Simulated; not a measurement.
# The cost of calculations on C3H7AlN2

C3H7AlN2 (SMILES [CH3][Al]([NH2])[CH2]C#N) has 13 atoms, and is taken here as neutral and with spin multiplicity 1. A run at the CCSD(T)/def2-SVP level (123 basis functions) took 45 s, on 2 threads of an Intel Xeon at 2.5 GHz (Skylake/Cascade Lake). Every run below took under a minute.

Neighbour distances include: Al–N 1.77 Å, Al–C 1.95 to 2.00 Å, C–N 1.17 Å, C–C 1.44 Å. Single points, computed with an electronic-structure code. Hardware for each run: 2 threads of an Intel Xeon at 2.5 GHz (Skylake/Cascade Lake).
- MP2 (def2-TZVPP, 295 functions; 10 frozen orbitals): 37 s; energy −469.62694 hartree, correlation energy −0.98013 hartree
- CCSD(T) (def2-SVP, 123 functions; 10 frozen orbitals): 45 s; energy −469.17256 hartree, correlation energy −0.87450 hartree

No cost ratio is given, since the runs differ in settings.

Another geometry was used too. Neighbour distances include: Al–N 1.77 Å, Al–C 1.98 to 2.03 Å, C–N 1.15 Å, C–C 1.42 Å. Single point, computed with an electronic-structure code. Settings: def2-SVP (123 functions); no search from other starts. r²SCAN-D4 took 8.7 s on 2 threads of an Intel Xeon at 2.5 GHz (Skylake/Cascade Lake). Result: energy −470.09646 hartree, HOMO–LUMO gap 5.78 eV.

The CCSD(T)/def2-SVP run was launched with `dft run input.yaml --threads 2 --pin off --max-ram 5220MiB --events-out events.jsonl --progress --plain --runs-dir runs`.

Each time is the wall time of a single run on a shared host, where other jobs can slow it. The program was a development build of December 2026, and later builds may differ in speed. Unless noted, its times include a search for a lower state from other starts. Results belong to these settings; their convergence is not shown here.
